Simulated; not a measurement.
# Timings for BiN: PBE and r²SCAN

The system is a crystal of composition BiN. A run at the r²SCAN level (4 atoms, 12×12×12 k mesh) needed 47 s, on 1 thread of an Arm Neoverse V1. Every run below took under five minutes.

Cell: 4 atoms, space group I4/mmm, edges of 7.495 Å, angles of 152.9°, 152.9° and 38.7°, 21.75 Å³ per atom. Single points with forces and stress, computed with an electronic-structure code. Settings: a 12×12×12 k mesh; no spin polarisation. Each one ran with 1 thread of an Arm Neoverse V1.
- PBE (plane waves to 420 eV with PAW; also bands on a path, DOS, Bader charges and populations): 1.7 min; gap 0.90 eV, pressure 0.0 GPa, largest force 0.007 eV/Å
- r²SCAN (plane waves to 500 eV with PAW): 47 s; gap 1.11 eV, pressure −2.6 GPa, largest force 0.341 eV/Å

No ratio is drawn from the two times, since the runs differ in settings.

The r²SCAN run was launched with `dft run input.yaml --threads 1 --pin off --max-ram 2560MiB --backend cpu --events-out ev --progress --plain --runs-dir out`.

Each time is the wall time of a single run on a host shared with other jobs, which makes it rough. The program was a development build of December 2026, and later builds may differ in speed. Gaps are read on the k mesh, which can miss the band edges. The results hold for the settings shown, and need not be converged.
